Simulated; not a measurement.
# What r²SCAN and CCSD(T) cost for C5H7PSi

C5H7PSi (SMILES [SiH3]c1ccccp1) has 14 atoms, and is taken here as neutral and with spin multiplicity 1. A run at the CCSD(T)/def2-SVP level (141 basis functions) needed 26 s, on 2 threads of an Intel Xeon Platinum 8375C (Ice Lake). Every run below took under a minute.

Neighbour distances include: C–P 1.73 to 1.75 Å, Si–C 1.88 Å, C–C 1.39 to 1.40 Å, Si–H 1.49 to 1.50 Å. Single points, run with an electronic-structure code. Hardware for each run: 2 threads of an Intel Xeon Platinum 8375C (Ice Lake).

| Method | Basis | Energy (hartree) | Correlation energy (hartree) | Wall time | Notes |
| --- | --- | --- | --- | --- | --- |
| MP2 | def2-TZVPP (337 functions) | −824.21891 | −1.06289 | 18 s | 15 frozen orbitals |
| CCSD(T) | def2-SVP (141 functions) | −823.69289 | −0.96662 | 26 s | 15 frozen orbitals |

No cost ratio is given, since the runs differ in settings.

Another geometry was used too. Neighbour distances include: C–P 1.73 to 1.75 Å, Si–C 1.89 Å, C–C 1.38 to 1.39 Å, Si–H 1.46 to 1.47 Å. Single point, computed with an electronic-structure code. Settings: def2-SVP (141 functions); no search from other starts. r²SCAN-D4 took 2.9 s on 2 threads of an Intel Xeon Platinum 8375C (Ice Lake). Result: energy −825.06499 hartree, HOMO–LUMO gap 4.14 eV.

The CCSD(T)/def2-SVP run was launched with `dft run input.yaml --threads 2 --pin off --max-ram 5220MiB --events-out events.jsonl --progress --plain --runs-dir runs`.

Each time is the wall time of a single run on a host shared with other jobs, which makes it rough. The times of the program are those of a development build of December 2026. Unless noted, its times include a search for a lower state from other starts. The results hold for the settings shown, and need not be converged.
